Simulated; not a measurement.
# How long does r²SCAN take for TaH3?

The system is a crystal of composition TaH3. A run at the r²SCAN level (16 atoms, 6×6×8 k mesh) finished in 34 s, on 1 thread of an Intel Xeon Platinum 8488C (Sapphire Rapids). Every run below took under five minutes.

Cell: 16 atoms, space group Pnma, edges of 4.974, 5.376 and 4.336 Å, angles of 90°, 7.25 Å³ per atom. Single points with forces and stress, run with an electronic-structure code. Settings: a 6×6×8 k mesh; no spin polarisation. Each run used 1 thread of an Intel Xeon Platinum 8488C (Sapphire Rapids).
- PBE (plane waves to 420 eV with PAW; also bands on a path, DOS, populations and fields on a grid): 96 s; no gap, pressure 0.0 GPa, largest force 0.002 eV/Å
- r²SCAN (plane waves to 500 eV with PAW): 34 s; no gap, pressure −2.7 GPa, largest force 0.166 eV/Å

No ratio is drawn from the two times, since the runs differ in settings.

The r²SCAN run was launched with `dft run input.yaml --threads 1 --pin off --max-ram 2560MiB --backend cpu --events-out ev --progress --plain --runs-dir out`.

Each time is the wall time of a single run on a shared host, where other jobs can slow it. The program was a development build of December 2026, and later builds may differ in speed. Results belong to these settings; their convergence is not shown here.
